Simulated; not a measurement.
# What PBE and r²SCAN cost for Al5As

The system is a crystal of composition Al5As. A run at the r²SCAN level (12 atoms, 8×8×4 k mesh) took 3.5 min, on 1 thread of an Intel Xeon at 2.5 GHz (Skylake/Cascade Lake). Every run below took under ten minutes.

Cell: 12 atoms, space group Pmm2, edges of 4.034, 3.997 and 14.370 Å, angles of 90°, 19.31 Å³ per atom. Single points with forces and stress, run with an electronic-structure code. Settings: an 8×8×4 k mesh; no spin polarisation. Each one ran with 1 thread of an Intel Xeon at 2.5 GHz (Skylake/Cascade Lake).

| Method | Basis | Gap (eV) | Pressure (GPa) | Largest force (eV/Å) | Wall time | Notes |
| --- | --- | --- | --- | --- | --- | --- |
| PBE | PAW, 420 eV | none | 0.0 | 0.003 | 7.2 min | also bands on a path, DOS and populations |
| r²SCAN | PAW, 500 eV | none | −2.2 | 0.123 | 3.5 min |  |

No ratio is drawn from the two times, since the runs differ in settings.

The r²SCAN run was launched with `dft run input.yaml --threads 1 --pin off --max-ram 2560MiB --backend cpu --events-out ev --progress --plain --runs-dir out`.

Each time is the wall time of a single run on a host shared with other jobs, which makes it rough. The times of the program are those of a development build of December 2026. The results hold for the settings shown, and need not be converged.
